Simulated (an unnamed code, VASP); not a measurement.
# LaOs4As12 at 3 levels of theory: results, times and hardware

The system is a crystal of composition LaOs4As12.

Starting cell: 17 atoms, space group Im-3, edges of 7.426 Å, angles of 109.5°, 18.55 Å³ per atom. Relaxations of cell and atoms, run with VASP 6.6.1. Settings: plane waves to 600 eV with PAW (As, La, Os); no spin polarisation.

| Method | k mesh | Relaxed volume (Å³/atom) | Gap (eV) | Wall time | Hardware |
| --- | --- | --- | --- | --- | --- |
| PBE | 4×4×4 | 18.97 | none | 27 min | 1 MPI rank, AMD EPYC 7R13 (Zen 3) |
| PBEsol | 6×6×6 | 18.34 | none | 42 min | 1 MPI rank, AMD EPYC (Zen 5) |

No ratio is drawn from the two times, since the runs differ in hardware and settings. A busy host probably lengthened the run of PBE.

Starting cell: 17 atoms, space group Im-3, edges of 7.431 Å, angles of 109.5°, 18.58 Å³ per atom. Relaxation of the atoms, run with the unnamed code. Settings: plane waves to 500 eV with PAW; a 6×6×6 k mesh; no spin polarisation; r²SCAN. Result: no gap.

The r²SCAN run was launched with `dft run input.yaml --threads 4 --pin off --max-ram 10240MiB --backend cpu --events-out ev --progress --plain --runs-dir out`.

Each time is the wall time of a single run on a host shared with other jobs, which makes it rough. Results belong to these settings; their convergence is not shown here.
